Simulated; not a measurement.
# How long does r²SCAN take for C4H5BrF2O?

C4H5BrF2O (SMILES COC=C(Br)C(F)F) has 13 atoms, and is taken here as neutral and with spin multiplicity 1. A run at the r²SCAN-D4/def2-SVP level (155 basis functions) took 2.1 s, on 4 threads of an Arm Neoverse V1. Every run below took under ten seconds.

Neighbour distances include: C–Br 1.89 Å, C–F 1.36 Å, C–O 1.33 to 1.41 Å, C–C 1.34 to 1.49 Å. Single points, run with an electronic-structure code. Each one ran with 4 threads of an Arm Neoverse V1.
- r²SCAN-D4 (def2-SVP, 155 functions; no search from other starts): 2.1 s; energy −3003.59919 hartree
- HF (STO-3G, 58 functions): 0.26 s; energy −2967.07353 hartree

No cost ratio is given, since the runs differ in settings.

The r²SCAN-D4/def2-SVP run was launched with `dft run input.yaml --threads 4 --pin off --max-ram 7830MiB --events-out events.jsonl --progress --plain --runs-dir runs`.

Each time is the wall time of a single run on a host shared with other jobs, which makes it rough. The program was a development build of December 2026, and later builds may differ in speed. Unless noted, its times include a search for a lower state from other starts. The results hold for the settings shown, and need not be converged.
